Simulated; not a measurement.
How long does CCSD(T) take for C2H6ClSc?

C2H6ClSc (SMILES [CH3][Sc]([CH3])[Cl]) has 10 atoms, and is taken here as neutral and with spin multiplicity 1. A run at the CCSD(T)/def2-TZVPP level (252 basis functions) needed 2.7 min, on 4 threads of an Arm Neoverse V2. Every run below took under five minutes.

Neighbour distances: Sc–Cl 2.32 Å, Sc–C 2.16 Å, C–H 1.10 Å. Single points, run with an electronic-structure code. Hardware for each run: 4 threads of an Arm Neoverse V2.

Method      Basis                       Energy (hartree)  Correlation energy (hartree)  HOMO–LUMO gap (eV)  Dipole (D)  Wall time  Notes
LDA         def2-TZVPP (252 functions)  −1296.63575       –                             2.52                –           1.4 s
revPBE-D4   def2-TZVPP (252 functions)  −1300.65252       –                             2.71                –           2.4 s
B97M-V      def2-TZVPP (252 functions)  −1300.53370       –                             3.08                –           11 s
r²SCAN-D4   def2-TZVPP (252 functions)  −1300.73082       –                             3.20                1.79        6.0 s      also forces
HSE06-D4    def2-TZVPP (252 functions)  −1300.38138       –                             4.15                –           3.6 s
PBE0-D4     def2-TZVPP (252 functions)  −1300.40316       –                             4.93                –           3.5 s
r²SCAN0-D4  def2-TZVPP (252 functions)  −1300.70494       –                             5.31                –           6.5 s
B2PLYP      def2-TZVPP (252 functions)  −1300.47091       –                             –                   –           6.5 s      12 frozen orbitals
MP2         def2-QZVPP (457 functions)  −1299.57952       −0.93224                      –                   –           18 s       12 frozen orbitals
RPA@PBE     def2-TZVPP (252 functions)  −1299.96194       −1.41604                      –                   –           6.0 s      12 frozen orbitals
CCSD(T)     def2-TZVPP (252 functions)  −1299.55748       −0.94057                      –                   –           2.7 min    12 frozen orbitals

At the same numerical settings on the same kind of machine, B2PLYP/def2-TZVPP took about 4.5 times as long as LDA/def2-TZVPP, RPA@PBE/def2-TZVPP about 4.1 times and CCSD(T)/def2-TZVPP about 110 times. No ratio to LDA/def2-TZVPP is drawn for r²SCAN-D4/def2-TZVPP or MP2/def2-QZVPP, since the runs differ in settings.

The CCSD(T)/def2-TZVPP run was launched with:
    dft run in.yaml --threads 4 --pin off --events-out ev --progress --plain --max-ram 10444MiB

Times are wall-clock times, each measured once on a host shared with other jobs, which makes it rough. The times of the program are those of a development build of December 2026. Unless noted, its times include a search for a lower state from other starts. The results hold for the settings shown, and need not be converged.
